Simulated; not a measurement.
# What r²SCAN and CCSD(T) cost for C5HF3N2O

C5HF3N2O (SMILES N#Cc1cnc(C(F)(F)F)o1) has 12 atoms, and is taken here as neutral and with spin multiplicity 1. A run at the CCSD(T)/def2-SVP level (159 basis functions) finished in 2.8 min, on 2 threads of an Arm Neoverse V2. Every run below took under five minutes.

Neighbour distances include: C–F 1.34 to 1.35 Å, C–O 1.36 to 1.38 Å, C–N 1.17 to 1.38 Å, C–C 1.39 to 1.51 Å. Single points, run with an electronic-structure code. Each run used 2 threads of an Arm Neoverse V2.

| Method | Basis | Energy (hartree) | Correlation energy (hartree) | Wall time | Notes |
| --- | --- | --- | --- | --- | --- |
| MP2 | def2-TZVPP (355 functions) | −674.34732 | −2.11808 | 27 s | 11 frozen orbitals |
| CCSD(T) | def2-SVP (159 functions) | −673.18101 | −1.75837 | 2.8 min | 11 frozen orbitals |

No cost ratio is given, since the runs differ in settings.

Another geometry was used too. Neighbour distances include: C–F 1.33 to 1.34 Å, C–O 1.33 to 1.35 Å, C–N 1.14 to 1.35 Å, C–C 1.38 to 1.50 Å. Single point, run with an electronic-structure code. Settings: def2-SVP (159 functions); no search from other starts. r²SCAN-D4 took 5.1 s on 2 threads of an Arm Neoverse V2. Result: energy −674.51743 hartree, HOMO–LUMO gap 4.42 eV.

The CCSD(T)/def2-SVP run was launched with `dft run input.yaml --threads 2 --pin off --max-ram 5220MiB --events-out events.jsonl --progress --plain --runs-dir runs`.

Each time is the wall time of a single run on a host shared with other jobs, which makes it rough. The program was a development build of December 2026, and later builds may differ in speed. Unless noted, its times include a search for a lower state from other starts. The results hold for the settings shown, and need not be converged.
